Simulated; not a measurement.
# Cd2Te at 3 levels of theory: results, times and hardware

Cd2Te has 3 atoms, and is taken here with a charge of −1 and with spin multiplicity 2. A run at the PBE0-D4/def2-TZVPD level (139 basis functions) finished in 4.6 s, on 4 threads of an Arm Neoverse V1, building on an earlier run. Every run below took under ten seconds.

Neighbour distances: Cd–Te 2.72 Å. Single points, computed with an electronic-structure code. Settings: def2-TZVPD (139 functions); unrestricted; no search from other starts; core potential; started from an earlier run. Each run used 4 threads of an Arm Neoverse V1.

| Method | Energy (hartree) | Wall time |
| --- | --- | --- |
| PBE-D4 | −603.68656 | 2.5 s |
| r²SCAN-D4 | −603.89633 | 6.5 s |
| PBE0-D4 | −603.67575 | 4.6 s |

No ratio to PBE-D4 is drawn for r²SCAN-D4 or PBE0-D4, because of a start from an earlier run.

The PBE0-D4 run was launched with `dft run in.yaml --threads 4 --pin off --events-out ev --progress --plain --max-ram 3916MiB`.

Each time is the wall time of a single run on a shared host, where other jobs can slow it. The program was a development build of December 2026, and later builds may differ in speed. Results belong to these settings; their convergence is not shown here.
